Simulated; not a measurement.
The cost of calculations on C7H4N2O

C7H4N2O (SMILES C#Cc1cncc(C=O)n1) has 14 atoms, and is taken here as neutral and with spin multiplicity 1. A run at the CCSD(T)/def2-SVP level (160 basis functions) needed 3.7 min, on 2 threads of an Arm Neoverse N1.

Neighbour distances: C–O 1.21 Å, C–N 1.33 to 1.34 Å, C–C 1.21 to 1.50 Å, C–H 1.07 to 1.12 Å. Single points, computed with an electronic-structure code. Each one ran with 2 threads of an Arm Neoverse N1.

Method   Basis                       Energy (hartree)  Correlation energy (hartree)  Wall time  Notes
MP2      def2-TZVPP (366 functions)  −452.92437        −1.68033                      47 s       10 frozen orbitals
CCSD(T)  def2-SVP (160 functions)    −452.20575        −1.47358                      3.7 min    10 frozen orbitals

No cost ratio is given, since the runs differ in settings.

Another geometry was used too. Neighbour distances: C–O 1.20 Å, C–N 1.32 to 1.33 Å, C–C 1.20 to 1.48 Å, C–H 1.05 to 1.10 Å. Single point, computed with an electronic-structure code. Settings: def2-SVP (160 functions); no search from other starts. r²SCAN-D4 took 7.8 s on 2 threads of an Arm Neoverse N1. Result: energy −453.19385 hartree, HOMO–LUMO gap 2.82 eV.

The CCSD(T)/def2-SVP run was launched with:
    dft run input.yaml --threads 2 --pin off --max-ram 5220MiB --events-out events.jsonl --progress --plain --runs-dir runs

Each time is the wall time of a single run on a host shared with other jobs, which makes it rough. The program was a development build of December 2026, and later builds may differ in speed. Unless noted, its times include a search for a lower state from other starts. The results hold for the settings shown, and need not be converged.
